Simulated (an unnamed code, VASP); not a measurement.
# Timings for RbCaI3: PBEsol and r²SCAN

The system is a crystal of composition RbCaI3. A relaxation of cell and atoms at the r²SCAN+rVV10 level (10 atoms, 4×4×4 k mesh) needed 95 min in VASP, with 1 MPI rank on an AMD EPYC (Zen 5).

Starting cell: 10 atoms, space group Pm-3m, edges of 8.576 Å, angles of 60°, 44.61 Å³ per atom. Relaxation of cell and atoms, computed with VASP 6.6.1. Settings: plane waves to 550 eV with PAW (Ca_sv, I, Rb_sv); a 4×4×4 k mesh; no spin polarisation. r²SCAN+rVV10 took 95 min with 1 MPI rank on an AMD EPYC (Zen 5). Result: relaxed volume 45.53 Å³/atom, gap 3.98 eV.

The time of r²SCAN+rVV10 includes a first relaxation with PBE, which took 11 min.

Starting cell: 10 atoms, space group Fm-3m, edges of 8.781 Å, angles of 60°, 47.88 Å³ per atom. Relaxation of cell and atoms, run with the unnamed code. Settings: plane waves to 420 eV with PAW; a 4×4×4 k mesh; no spin polarisation; PBEsol. Result: relaxed volume 44.61 Å³/atom, gap 3.38 eV.

Each step of the r²SCAN+rVV10 run was launched with `mpirun -np 1 vasp_std > vasp.out`.

Each time is the wall time of a single run on a host shared with other jobs, which makes it rough. Gaps are read on the k mesh, which can miss the band edges. Results belong to these settings; their convergence is not shown here.
